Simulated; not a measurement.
# Timings for Sn6P: PBE, RPA@PBE and more

Sn6P has 7 atoms, and is taken here with a charge of +1 and with spin multiplicity 1. A run at the RPA@PBE/def2-TZVP level (337 basis functions) took 44 s, on 4 threads of an Arm Neoverse V1, building on an earlier run.

Neighbour distances: Sn–Sn 3.05 to 3.22 Å, Sn–P 2.65 to 2.69 Å. Single points, run with an electronic-structure code. Settings: def2-TZVP (337 functions); no search from other starts; core potential; started from an earlier run. Each run used 4 threads of an Arm Neoverse V1.
- PBE-D4 (also forces): 12 s; energy −1627.12608 hartree, HOMO–LUMO gap 1.20 eV
- B97M-V: 44 s; energy −1627.12814 hartree, HOMO–LUMO gap 1.33 eV
- r²SCAN-D4: 25 s; energy −1627.70237 hartree, HOMO–LUMO gap 1.37 eV
- PBE0-D4: 31 s; energy −1627.17365 hartree, HOMO–LUMO gap 2.45 eV
- B2PLYP (29 frozen orbitals): 46 s; energy −1625.88196 hartree
- RPA@PBE (29 frozen orbitals): 44 s; energy −1623.48773 hartree, correlation energy −2.74424 hartree

No ratio to PBE-D4 is drawn for the higher levels, since the runs differ in settings.

The RPA@PBE run was launched with `dft run in.yaml --threads 4 --pin off --events-out ev --progress --plain --max-ram 4787MiB`.

Times are wall-clock times, each measured once on a shared host, where other jobs can slow it. The program was a development build of December 2026, and later builds may differ in speed. Results belong to these settings; their convergence is not shown here.
